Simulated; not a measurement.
# In7As7H20: results and run times by method

In7As7H20 has 34 atoms, and is taken here with a charge of +1 and with spin multiplicity 2. A run at the PBE0-D4/def2-SVP level (506 basis functions) finished in 20 s, on one NVIDIA H100 GPU and 2 threads of an AMD EPYC 7R13 (Zen 3). Every run below took under a minute.

Neighbour distances: In–As 2.63 to 2.76 Å, In–H 1.74 to 1.75 Å, As–H 1.53 Å. Single points, run with an electronic-structure code. Settings: def2-SVP (506 functions); unrestricted; no search from other starts; density fitting; core potential. Each run used one NVIDIA H100 GPU and 2 threads of an AMD EPYC 7R13 (Zen 3).

| Method | Energy (hartree) | Wall time | Notes |
| --- | --- | --- | --- |
| PBE-D4 | −16989.79297 | 11 s | started from an earlier run |
| PBE0-D4 | −16990.26901 | 20 s |  |

No cost ratio is given, since the runs differ in settings.

The PBE0-D4 run was launched with `dft run in.yaml --threads 2 --pin off --events-out ev --progress --plain --max-ram 32768MiB --backend cuda --devices 0, --max-vram 18GiB`.

Each time is the wall time of a single run on a host shared with other jobs, which makes it rough. Other jobs may have used the GPU too. The program was a development build of December 2026, and later builds may differ in speed. Results belong to these settings; their convergence is not shown here.
